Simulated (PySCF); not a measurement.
# C6H5F3: results and run times by method

C6H5F3 (SMILES FC1=C(C(F)F)C=CC1) has 14 atoms, and is taken here as neutral and with spin multiplicity 1. An NMR calculation at the PBE0/pcSseg-1 level (178 basis functions) took 25 s in PySCF, on 1 thread of an Arm Neoverse V1. Every run below took under a minute.

Neighbour distances: C–F 1.34 to 1.36 Å, C–C 1.34 to 1.49 Å, C–H 1.07 to 1.10 Å. NMR calculations with field gradients, computed with PySCF 2.14.0 (with in-house routines). Settings: density fitting.
- PBE0 (pcSseg-1, 178 functions): 25 s on 1 thread of an Arm Neoverse V1; mean C shielding 66.0 ppm, mean H shielding 26.38 ppm, HOMO–LUMO gap 5.80 eV
- ωB97X-D (def2-SVPD, 229 functions): 25 s on 1 thread of an AMD EPYC 9B45 (Zen 5); mean C shielding 81.1 ppm, mean H shielding 26.74 ppm, HOMO–LUMO gap 9.39 eV

No ratio is drawn from the two times, since the runs differ in hardware and settings.

Each time is the wall time of a single run on a shared host, where other jobs can slow it. The results hold for the settings shown, and need not be converged.
